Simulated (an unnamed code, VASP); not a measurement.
# How long does r²SCAN take for HfPb2O4?

The system is a crystal of composition HfPb2O4. A relaxation of cell and atoms at the r²SCAN+rVV10 level (7 atoms, 4×8×4 k mesh) needed 80 s in the unnamed code, on 4 threads of an Arm Neoverse V1.

Starting cell: 7 atoms, space group P2/m, edges of 6.051, 3.306 and 5.983 Å, angles of 90°, 98.7° and 90°, 16.90 Å³ per atom. Relaxation of cell and atoms, run with the unnamed code. Further output: fields on a grid. Settings: plane waves to 500 eV with PAW; a 4×8×4 k mesh; no spin polarisation. r²SCAN+rVV10 took 80 s on 4 threads of an Arm Neoverse V1. Result: relaxed volume 16.96 Å³/atom, no gap.

The cell is the same as at the start above. Single point with forces and stress, computed with VASP 6.6.1. Settings: plane waves to 600 eV with PAW (Hf_pv, O, Pb_d); a 4×6×4 k mesh; no spin polarisation; PBEsol. Result: no gap, pressure −0.8 GPa, largest force 0.142 eV/Å.

The r²SCAN+rVV10 run was launched with `dft run input.yaml --threads 4 --pin off --max-ram 4608MiB --backend cpu --events-out ev --progress --plain --runs-dir out`.

Each time is the wall time of a single run on a shared host, where other jobs can slow it. The unnamed code was a development build of December 2026, and later builds may differ in speed. Results belong to these settings; their convergence is not shown here.
